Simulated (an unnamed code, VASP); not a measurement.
# La2FeO4 at 3 levels of theory: results, times and hardware

The system is a crystal of composition La2FeO4. A run at the r²SCAN level (7 atoms, 7×7×7 k mesh) finished in VASP, with 1 MPI rank on an Intel Xeon Platinum 8259CL (Cascade Lake).

Cell: 7 atoms, space group I4/mmm, edges of 7.035 Å, angles of 146.9°, 146.9° and 47.5°, 14.76 Å³ per atom. Single points with forces, stress, bands on a path, DOS, Bader charges, populations and fields on a grid, computed with the unnamed code. Settings: plane waves to 420 eV with PAW; a 12×12×12 k mesh; spin-polarised. Each run used 1 thread of an Intel Xeon 6975P-C (Granite Rapids).
- PBE (started from an earlier run): 2.3 min; no gap, pressure 0.0 GPa, largest force 0.006 eV/Å, net moment 3.37 μB
- PBEsol: 3.4 min; no gap, pressure −5.6 GPa, largest force 0.136 eV/Å, net moment 3.37 μB

No cost ratio is given, since the runs differ in settings.

Another cell: 7 atoms, space group I4/mmm, edges of 3.935, 3.935 and 7.007 Å, angles of 73.7°, 73.7° and 90°, 14.22 Å³ per atom. Single point with forces and stress, computed with VASP 6.6.1. Settings: plane waves to 520 eV with PAW (Fe, La, O); a 7×7×7 k mesh; no spin polarisation. r²SCAN result: no gap, pressure −12.4 GPa, largest force 0.998 eV/Å.

The forces show that the atoms are well away from equilibrium. r²SCAN includes a first step with PBE.

Each step of the r²SCAN run was launched with `mpirun -np 1 vasp_std > vasp.out`.

Each time is the wall time of a single run on a shared host, where other jobs can slow it. The times of the unnamed code are those of a development build of December 2026. With spin, its times can include a search for a lower state. The results hold for the settings shown, and need not be converged.
